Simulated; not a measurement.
# What PBE and r²SCAN cost for Mg2Rh

The system is a crystal of composition Mg2Rh. A relaxation of cell and atoms at the r²SCAN level (3 atoms, 20×20×20 k mesh) finished in 6.3 min, on 1 thread of an Arm Neoverse V2.

Starting cell: 3 atoms, space group I4/mmm, edges of 5.530 Å, angles of 146.7°, 146.7° and 47.9°, 16.95 Å³ per atom. Relaxations of cell and atoms, run with an electronic-structure code. Settings: a 20×20×20 k mesh; no spin polarisation. Hardware for each run: 1 thread of an Arm Neoverse V2.

| Method | Basis | Relaxed volume (Å³/atom) | Gap (eV) | Wall time |
| --- | --- | --- | --- | --- |
| PBE-D3(BJ) | PAW, 420 eV | 16.24 | none | 3.5 min |
| r²SCAN | PAW, 500 eV | 16.88 | none | 6.3 min |

No ratio is drawn from the two times, since the runs differ in settings.

The r²SCAN run was launched with `dft run input.yaml --threads 1 --pin off --max-ram 3072MiB --backend cpu --events-out ev --progress --plain --runs-dir out`.

Times are wall-clock times, each measured once on a host shared with other jobs, which makes it rough. The program was a development build of December 2026, and later builds may differ in speed. Results belong to these settings; their convergence is not shown here.
